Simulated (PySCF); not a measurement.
C3H10BClS at 2 levels of theory: results, times and hardware

C3H10BClS (SMILES CC[S+](C)[BH2-]Cl) has 16 atoms, and is taken here as neutral and with spin multiplicity 1. An NMR calculation at the B3LYP/def2-SVPD level (214 basis functions) took 15 s in PySCF, on 1 thread of an Arm Neoverse V2. Every run below took under a minute.

Neighbour distances include: C–S 1.81 to 1.84 Å, B–Cl 1.82 Å, B–S 2.01 Å, C–C 1.51 Å. NMR calculations, run with PySCF 2.14.0 (with in-house routines). Settings: density fitting. Each run used 1 thread of an Arm Neoverse V2.

Method  Basis                      Mean C shielding (ppm)  Mean H shielding (ppm)  HOMO–LUMO gap (eV)  Wall time
B3LYP   def2-SVPD (214 functions)  167.4                   29.34                   6.82                15 s
PBE0    MINI (48 functions)        198.6                   28.75                   7.77                3.1 s

No ratio is drawn from the two times, since the runs differ in settings.

Times are wall-clock times, each measured once on a host shared with other jobs, which makes it rough. The results hold for the settings shown, and need not be converged.
